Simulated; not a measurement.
# What PBE and r²SCAN cost for Zn24AsO23

The system is a supercell of composition Zn24AsO23 with a charge of −1 per cell. A run at the r²SCAN level (48 atoms, 3×2×2 k mesh) finished in 2.6 min, on 4 threads of an Intel Xeon Platinum 8259CL (Cascade Lake).

Starting cell: 48 atoms, edges of 9.748, 6.499 and 10.408 Å, angles of 90°, 90° and 120°, 11.90 Å³ per atom. Relaxation of the atoms, computed with an electronic-structure code. Further output: populations and field gradients. Settings: plane waves to 420 eV with PAW; a 3×4×3 k mesh; no spin polarisation. PBE took 8.6 min on 4 threads of an Intel Xeon 6975P-C (Granite Rapids). Result: no gap.

Another structure of this composition: 48 atoms, edges of 6.499, 9.748 and 10.411 Å, angles of 90°, 90° and 120°, 11.90 Å³ per atom. Single point with forces, stress, populations and field gradients, run with an electronic-structure code. Settings: plane waves to 500 eV with PAW; a 3×2×2 k mesh; no spin polarisation. r²SCAN took 2.6 min on 4 threads of an Intel Xeon Platinum 8259CL (Cascade Lake). Result: no gap, largest force 0.092 eV/Å.

The r²SCAN run was launched with `dft run input.yaml --threads 4 --pin off --max-ram 8192MiB --backend cpu --events-out ev --progress --plain --runs-dir out`.

Times are wall-clock times, each measured once on a shared host, where other jobs can slow it. The times of the program are those of a development build of December 2026. Results belong to these settings; their convergence is not shown here.
